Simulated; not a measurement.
How long does PBE0 take for C5H8SeSi?

C5H8SeSi (SMILES C[SiH2]c1cc[se]c1) has 15 atoms, and is taken here as neutral and with spin multiplicity 3, which need not be its ground state. A run at the PBE0/def2-SVPD level (229 basis functions) finished in 41 s, on 4 threads of an Arm Neoverse V1.

Neighbour distances include: C–Se 1.87 Å, Si–C 1.88 to 1.89 Å, C–C 1.38 to 1.44 Å, Si–H 1.51 Å. Single point, run with an electronic-structure code. Settings: def2-SVPD (229 functions); unrestricted. PBE0 took 41 s on 4 threads of an Arm Neoverse V1. Result: energy −2885.10016 hartree.

Another geometry was used too. Neighbour distances include: C–Se 1.85 to 1.86 Å, Si–C 1.88 to 1.90 Å, C–C 1.35 to 1.42 Å, Si–H 1.47 Å. Single point, run with an electronic-structure code. Settings: def2-SVP (160 functions); unrestricted; no search from other starts. r²SCAN-D4 took 8.1 s on 4 threads of an Arm Neoverse V1. Result: energy −2885.58024 hartree.

The PBE0/def2-SVPD run was launched with:
    dft run input.yaml --threads 4 --pin off --max-ram 7830MiB --events-out events.jsonl --progress --plain --runs-dir runs

Times are wall-clock times, each measured once on a host shared with other jobs, which makes it rough. The times of the program are those of a development build of December 2026. Unless noted, its times include a search for a lower state from other starts. The results hold for the settings shown, and need not be converged.
